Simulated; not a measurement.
# How long does CCSDT(Q) take for GaAlHO?

GaAlHO has 4 atoms, and is taken here as neutral and with spin multiplicity 4, which need not be its ground state. A run at the CCSDT(Q)/cc-pVDZ level (64 basis functions) finished in 5.1 min, on 1 thread of an Arm Neoverse V1.

Neighbour distances: Ga–Al 2.72 Å, Al–O 1.61 Å, Al–H 1.71 Å. Single points, run with an electronic-structure code. Each one ran with 1 thread of an Arm Neoverse V1.

| Method | Basis | Energy (hartree) | Correlation energy (hartree) | Dipole (D) | Wall time | Notes |
| --- | --- | --- | --- | --- | --- | --- |
| PBE | cc-pVDZ (64 functions) | −2242.44206 | – | – | 9.0 s | unrestricted |
| r²SCAN | cc-pVDZ (64 functions) | −2242.86885 | – | 1.85 | 40 s | unrestricted; also forces |
| HF | cc-pVDZ (64 functions) | −2240.48831 | – | – | 9.5 s | unrestricted |
| B3LYP | cc-pVDZ (64 functions) | −2243.01189 | – | – | 16 s | unrestricted |
| r²SCANh | cc-pVDZ (64 functions) | −2242.85003 | – | – | 53 s | unrestricted |
| ωB97X-V | cc-pVDZ (64 functions) | −2242.67259 | – | – | 33 s | unrestricted |
| B2PLYP | cc-pVDZ (64 functions) | −2242.33575 | – | – | 17 s | 20 frozen orbitals; unrestricted |
| MP2 | STO-3G (33 functions) | −2214.37970 | −0.05452 | – | 8.5 s | 20 frozen orbitals; restricted open-shell; also forces |
| RPA@PBE | cc-pVDZ (64 functions) | −2240.89624 | −0.50216 | – | 13 s | 20 frozen orbitals; unrestricted |
| CCSD(T) | cc-pVDZ (64 functions) | −2240.76298 | −0.27466 | – | 57 s | 20 frozen orbitals; unrestricted |
| CCSDT(Q) | cc-pVDZ (64 functions) | −2240.76730 | −0.27898 | – | 5.1 min | 20 frozen orbitals; unrestricted |

No ratio to PBE/cc-pVDZ is drawn for the higher levels, because of different settings or searches for a lower state. CCSDT(Q)/cc-pVDZ lies 4.32 millihartree below CCSD(T)/cc-pVDZ. The T1 diagnostic reaches 0.059, so coupled cluster is less dependable here than usual.

The CCSDT(Q)/cc-pVDZ run was launched with `dft run in.yaml --threads 1 --pin off --events-out ev --progress --plain --max-ram 2393MiB`.

Each time is the wall time of a single run on a host shared with other jobs, which makes it rough. The times of the program are those of a development build of December 2026. Unless noted, its times include a search for a lower state from other starts. The results hold for the settings shown, and need not be converged.
